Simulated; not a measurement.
# The cost of calculations on CH2BTe

CH2BTe has 5 atoms, and is taken here with a charge of +1 and with spin multiplicity 1. A run at the CCSD(T)/def2-TZVPP level (140 basis functions) finished in 21 s, on 2 threads of an Intel Xeon Platinum 8259CL (Cascade Lake). Every run below took under a minute.

Neighbour distances: C–Te 1.82 Å, B–C 1.52 Å, B–H 1.19 Å. Single points, run with an electronic-structure code. Settings: def2-TZVPP (140 functions); core potential. Each one ran with 2 threads of an Intel Xeon Platinum 8259CL (Cascade Lake).
- PBE-D4: 1.9 s; energy −331.72830 hartree
- r²SCAN-D4: 3.3 s; energy −331.88509 hartree
- B3LYP-D4: 2.1 s; energy −331.92444 hartree
- PBE0-D4: 2.1 s; energy −331.74317 hartree, HOMO–LUMO gap 4.05 eV
- ωB97M-V: 6.0 s; energy −331.75614 hartree
- CCSD(T) (6 frozen orbitals): 21 s; energy −331.09456 hartree, correlation energy −0.72116 hartree

At the same numerical settings on the same kind of machine, r²SCAN-D4 took about 1.8 times as long as PBE-D4, ωB97M-V about 3.2 times and CCSD(T) about 11 times.

The CCSD(T) run was launched with `dft run in.yaml --threads 2 --pin off --events-out ev --progress --plain --max-ram 4352MiB`.

Times are wall-clock times, each measured once on a shared host, where other jobs can slow it. The times of the program are those of a development build of December 2026. Unless noted, its times include a search for a lower state from other starts. Results belong to these settings; their convergence is not shown here.
